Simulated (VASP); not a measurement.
# What LDA and r²SCAN cost for HgPb

The system is a crystal of composition HgPb. A run at the r²SCAN level (2 atoms, 9×9×9 k mesh) took 85 s in VASP, with 1 MPI rank on an Intel Xeon Platinum 8375C (Ice Lake).

Cell: 2 atoms, space group Pm-3m, edges of 3.718 Å, angles of 90°, 25.71 Å³ per atom. Single points with fields on a grid, run with VASP 6.6.1. Settings: no spin polarisation.
- LDA (plane waves to 500 eV with PAW (Hg, Pb_d); 5×5×5 mesh): 8.1 s with 1 MPI rank on an AMD EPYC 7R13 (Zen 3); no gap, pressure 0.6 GPa
- r²SCAN (plane waves to 550 eV with PAW (Hg, Pb_d); 9×9×9 mesh): 85 s with 1 MPI rank on an Intel Xeon Platinum 8375C (Ice Lake); no gap, pressure 4.2 GPa

No ratio is drawn from the two times, since the runs differ in hardware and settings. The time of r²SCAN includes a first step with PBE, which took 18 s. A busy host probably lengthened the run of LDA.

Each step of the r²SCAN run was launched with `mpirun -np 1 vasp_std > vasp.out`.

Times are wall-clock times, each measured once on a shared host, where other jobs can slow it. Results belong to these settings; their convergence is not shown here.
